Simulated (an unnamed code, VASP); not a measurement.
# Timings for Cs3InF6: PBEsol and r²SCAN

The system is a periodic cell of composition Cs3InF6. A relaxation of cell and atoms at the r²SCAN+rVV10 level (10 atoms, 8×4×4 k mesh) took 5.0 min in the unnamed code, on 4 threads of an Arm Neoverse V2.

Starting cell: 10 atoms, space group P-1, edges of 3.565, 7.324 and 8.955 Å, angles of 92.6°, 112.7° and 90°, 21.54 Å³ per atom. Relaxation of cell and atoms, computed with the unnamed code. Settings: plane waves to 500 eV with PAW; an 8×4×4 k mesh; no spin polarisation. r²SCAN+rVV10 took 5.0 min on 4 threads of an Arm Neoverse V2. Result: relaxed volume 20.89 Å³/atom, gap 3.24 eV.

The cell is the same as at the start above. Single point with forces and stress, computed with VASP 6.6.1. Settings: plane waves to 600 eV with PAW (Cs_sv, F, In_d); a 6×4×4 k mesh; no spin polarisation. PBEsol result: gap 2.61 eV, pressure 0.1 GPa, largest force 0.096 eV/Å.

The r²SCAN+rVV10 run was launched with `dft run input.yaml --threads 4 --pin off --max-ram 4608MiB --backend cpu --events-out ev --progress --plain --runs-dir out`.

Times are wall-clock times, each measured once on a shared host, where other jobs can slow it. The unnamed code was a development build of December 2026, and later builds may differ in speed. Gaps are read on the k mesh, which can miss the band edges. The results hold for the settings shown, and need not be converged.
